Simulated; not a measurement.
# Ge3I: results and run times by method

The system is a crystal of composition Ge3I. A run at the r²SCAN level (8 atoms, 12×12×2 k mesh) took 70 s, on 1 thread of an Arm Neoverse V2. Every run below took under five minutes.

Cell: 8 atoms, space group P-3m1, edges of 4.378, 4.378 and 14.691 Å, angles of 90°, 90° and 120°, 30.48 Å³ per atom. Single points with forces and stress, computed with an electronic-structure code. Settings: no spin polarisation. Each one ran with 1 thread of an Arm Neoverse V2.

| Method | Basis | k mesh | Gap (eV) | Pressure (GPa) | Largest force (eV/Å) | Wall time |
| --- | --- | --- | --- | --- | --- | --- |
| PBE | PAW, 420 eV | 6×6×2 | none | 0.1 | 0.038 | 11 s |
| r²SCAN | PAW, 500 eV | 12×12×2 | none | −1.6 | 0.272 | 70 s |

No ratio is drawn from the two times, since the runs differ in settings.

The r²SCAN run was launched with `dft run input.yaml --threads 1 --pin off --max-ram 2560MiB --backend cpu --events-out ev --progress --plain --runs-dir out`.

Each time is the wall time of a single run on a host shared with other jobs, which makes it rough. The times of the program are those of a development build of December 2026. The results hold for the settings shown, and need not be converged.
